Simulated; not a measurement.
What PBEsol and HSE06 cost for Zn47InO48

The system is a supercell of composition Zn47InO48 with a charge of +1 per cell. A run at the HSE06 level (96 atoms, 1×1×1 shifted k mesh) took 59 s, on one NVIDIA GB300 GPU and 8 threads of an Arm Neoverse V2.

Cell: 96 atoms, edges of 9.690, 11.189 and 10.429 Å, angles of 90°, 11.78 Å³ per atom. Single point with forces, populations and analysis of states, computed with an electronic-structure code. Settings: plane waves to 420 eV with PAW; a 1×1×1 shifted k mesh; no spin polarisation; symmetry off. HSE06 took 59 s on one NVIDIA GB300 GPU and 8 threads of an Arm Neoverse V2. Result: gap 3.36 eV, largest force 0.345 eV/Å.

Starting cell: 96 atoms, edges of 9.690, 11.189 and 10.429 Å, angles of 90°, 11.78 Å³ per atom. Its atoms' positions may differ from those above. Relaxation of the atoms, computed with an electronic-structure code. Further output: populations. Settings: plane waves to 420 eV with PAW; a 1×1×1 shifted k mesh; no spin polarisation; symmetry off. PBEsol took 7.9 s on one NVIDIA GB300 GPU and 8 threads of an Arm Neoverse V2. Result: gap 1.67 eV.

The HSE06 run was launched with:
    dft run in.yaml --threads 8 --pin off --max-ram 118750MiB --runs-dir r --events-out ev --progress --plain --backend cuda --devices 0,

Times are wall-clock times, each measured once on a host shared with other jobs, which makes it rough. Other jobs may have used the GPU too. The times of the program are those of a development build of December 2026. Gaps lie between the cell's highest filled and lowest empty level on the k mesh. The results hold for the settings shown, and need not be converged.
